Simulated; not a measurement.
# What HF and r²SCAN cost for GaBSi2H3F

GaBSi2H3F has 8 atoms, and is taken here as neutral and with spin multiplicity 1. A run at the r²SCAN-D4/def2-SVP level (111 basis functions) took 1.5 s, on 2 threads of an Intel Xeon 6975P-C (Granite Rapids).

Neighbour distances include: Ga–F 1.86 Å, Si–Si 2.23 Å, B–Si 1.87 Å, Si–H 1.51 Å. No bond of normal length joins BSi2H3 and GaF, which come within 3.10 Å. Single points, computed with an electronic-structure code. Each one ran with 2 threads of an Intel Xeon 6975P-C (Granite Rapids).

| Method | Basis | Energy (hartree) | HOMO–LUMO gap (eV) | Wall time | Notes |
| --- | --- | --- | --- | --- | --- |
| r²SCAN-D4 | def2-SVP (111 functions) | −2629.60292 | 1.47 | 1.5 s | no search from other starts |
| HF | STO-3G (49 functions) | −2596.00736 | – | 1.4 s |  |

No ratio is drawn from the two times, since the runs differ in settings.

The r²SCAN-D4/def2-SVP run was launched with `dft run input.yaml --threads 2 --pin off --max-ram 4350MiB --events-out events.jsonl --progress --plain --runs-dir runs`.

Times are wall-clock times, each measured once on a shared host, where other jobs can slow it. The times of the program are those of a development build of December 2026. Unless noted, its times include a search for a lower state from other starts. Results belong to these settings; their convergence is not shown here.
